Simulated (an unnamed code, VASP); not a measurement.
Timings for AuAg3: PBE and more

The system is a crystal of composition AuAg3.

Starting cell: 4 atoms, space group Pm-3m, edges of 4.111 Å, angles of 90°, 17.37 Å³ per atom. Relaxations of cell and atoms, computed with VASP 6.6.1. Settings: plane waves to 600 eV with PAW (Ag, Au); a 10×10×10 k mesh; no spin polarisation.

Method  Relaxed volume (Å³/atom)  Gap (eV)  Wall time  Hardware
PBE     17.80                     none      2.4 min    1 MPI rank, Intel Xeon 6975P-C (Granite Rapids)
r²SCAN  17.35                     none      7.9 min    1 MPI rank, Intel Xeon

No ratio is drawn from the two times, since the runs differ in hardware and settings. The cell relaxes to 17.35 Å³ per atom with r²SCAN, against 17.80 with PBE. The time of r²SCAN includes a first step with PBE, which took 49 s.

Another cell: 4 atoms, space group Pm-3m, edges of 4.147 Å, angles of 90°, 17.83 Å³ per atom. Single point with forces, stress, bands on a path, DOS, populations and fields on a grid, run with the unnamed code. Settings: plane waves to 420 eV with PAW; a 6×6×6 k mesh; no spin polarisation; HSE06. Result: no gap, pressure −1.0 GPa.

The HSE06 run was launched with:
    dft run input.yaml --threads 2 --pin off --max-ram 5120MiB --backend cpu --events-out ev --progress --plain --runs-dir out

Each time is the wall time of a single run on a host shared with other jobs, which makes it rough. The unnamed code was a development build of December 2026. The results hold for the settings shown, and need not be converged.
